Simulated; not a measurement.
The cost of calculations on C16H10

C16H10 (SMILES c1ccc2cc3ccccc4cc(c1)c2c43) has 26 atoms, and is taken here as neutral and with spin multiplicity 3, which need not be its ground state. A run at the RPA@r²SCAN/def2-mTZVP level (334 basis functions) took 2.9 min, on 4 threads of an Arm Neoverse V2. Every run below took under five minutes.

Neighbour distances: C–C 1.37 to 1.44 Å, C–H 1.10 Å. Single points, run with an electronic-structure code. Settings: def2-SVP (274 functions); unrestricted; no search from other starts. Each run used 4 threads of an Arm Neoverse V2.

Method   Energy (hartree)  Wall time  Notes
PBE-D4   −614.43146        34 s       started from an earlier run
PBE0-D4  −614.47089        39 s

No cost ratio is given, since the runs differ in settings.

Another geometry was used too. Neighbour distances: C–C 1.53 to 1.62 Å, C–H 1.23 to 1.24 Å. The geometry need not be a minimum. Single point, computed with an electronic-structure code. Settings: def2-mTZVP (334 functions); unrestricted; no search from other starts; scalar-relativistic. RPA@r²SCAN (16 frozen orbitals) took 2.9 min on 4 threads of an Arm Neoverse V2. Result: energy −614.49722 hartree, correlation energy −3.26313 hartree.

The RPA@r²SCAN/def2-mTZVP run was launched with:
    dft run in.yaml --threads 4 --pin off --events-out ev --progress --plain --max-ram 6963MiB

Times are wall-clock times, each measured once on a host shared with other jobs, which makes it rough. The times of the program are those of a development build of December 2026. The results hold for the settings shown, and need not be converged.
